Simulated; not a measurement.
# The cost of calculations on SnSi2H2ClF

SnSi2H2ClF has 7 atoms, and is taken here as neutral and with spin multiplicity 3, which need not be its ground state. A run at the PBE0/def2-TZVPD level (246 basis functions) finished in 39 s, on 2 threads of an Intel Xeon Platinum 8259CL (Cascade Lake). Every run below took under a minute.

Neighbour distances include: Sn–Si 2.55 to 2.75 Å, Si–Cl 2.08 Å, Si–Si 2.23 Å, Si–F 1.63 Å. Single point, computed with an electronic-structure code. Settings: def2-TZVPD (246 functions); unrestricted; core potential. PBE0 took 39 s on 2 threads of an Intel Xeon Platinum 8259CL (Cascade Lake). Result: energy −1354.15003 hartree.

Another geometry was used too. Neighbour distances include: Sn–Si 2.55 to 2.76 Å, Si–Cl 2.09 Å, Si–Si 2.24 Å, Si–F 1.63 Å. Single point, computed with an electronic-structure code. Settings: def2-SVP (104 functions); unrestricted; no search from other starts; core potential. r²SCAN-D4 took 5.1 s on 2 threads of an Intel Xeon Platinum 8259CL (Cascade Lake). Result: energy −1354.08670 hartree.

The PBE0/def2-TZVPD run was launched with `dft run input.yaml --threads 2 --pin off --max-ram 4350MiB --events-out events.jsonl --progress --plain --runs-dir runs`.

Times are wall-clock times, each measured once on a host shared with other jobs, which makes it rough. The times of the program are those of a development build of December 2026. Unless noted, its times include a search for a lower state from other starts. The results hold for the settings shown, and need not be converged.
